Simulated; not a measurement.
# The cost of calculations on Ga4Bi3As

The system is a crystal of composition Ga4Bi3As. A run at the r²SCAN level (8 atoms, 6×4×4 k mesh) finished in 65 s, on 2 threads of an Arm Neoverse V1.

Cell: 8 atoms, space group Pmm2, edges of 4.364, 8.767 and 6.173 Å, angles of 90°, 29.52 Å³ per atom. Single points with forces and stress, run with an electronic-structure code. Settings: a 6×4×4 k mesh; no spin polarisation. Each run used 2 threads of an Arm Neoverse V1.

| Method | Basis | Gap (eV) | Pressure (GPa) | Largest force (eV/Å) | Wall time | Notes |
| --- | --- | --- | --- | --- | --- | --- |
| PBE | PAW, 420 eV | none | 2.0 | 0.071 | 42 s | also bands on a path |
| r²SCAN | PAW, 500 eV | none | 0.0 | 0.001 | 65 s |  |

No cost ratio is given, since the runs differ in settings.

The r²SCAN run was launched with `dft run input.yaml --threads 2 --pin off --max-ram 3686MiB --backend cpu --events-out ev --progress --plain --runs-dir out`.

Each time is the wall time of a single run on a host shared with other jobs, which makes it rough. The times of the program are those of a development build of December 2026. Results belong to these settings; their convergence is not shown here.
